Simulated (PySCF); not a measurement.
# What PBE and PBE0 cost for C8H9BO2Si

C8H9BO2Si (SMILES OB(O)c1cccc2c1C=C[SiH2]2) has 21 atoms, and is taken here as neutral and with spin multiplicity 1. An NMR calculation at the PBE0/pcSseg-1 level (256 basis functions) took 70 s in PySCF, on 1 thread of an Arm Neoverse V2. Every run below took under five minutes.

Neighbour distances include: Si–C 1.87 to 1.88 Å, B–O 1.36 to 1.37 Å, C–C 1.35 to 1.48 Å, B–C 1.57 Å. NMR calculations, run with PySCF 2.14.0 (with in-house routines). Settings: pcSseg-1 (256 functions); density fitting. Each run used 1 thread of an Arm Neoverse V2.

| Method | Mean C shielding (ppm) | Mean H shielding (ppm) | HOMO–LUMO gap (eV) | Wall time | Notes |
| --- | --- | --- | --- | --- | --- |
| PBE | 39.4 | 25.06 | 3.38 | 79 s |  |
| PBE0 | 41.2 | 24.78 | 5.15 | 70 s | continuum solvent, dimethylsulfoxide |

No cost ratio is given, since the runs differ in settings.

Each time is the wall time of a single run on a host shared with other jobs, which makes it rough. The results hold for the settings shown, and need not be converged.
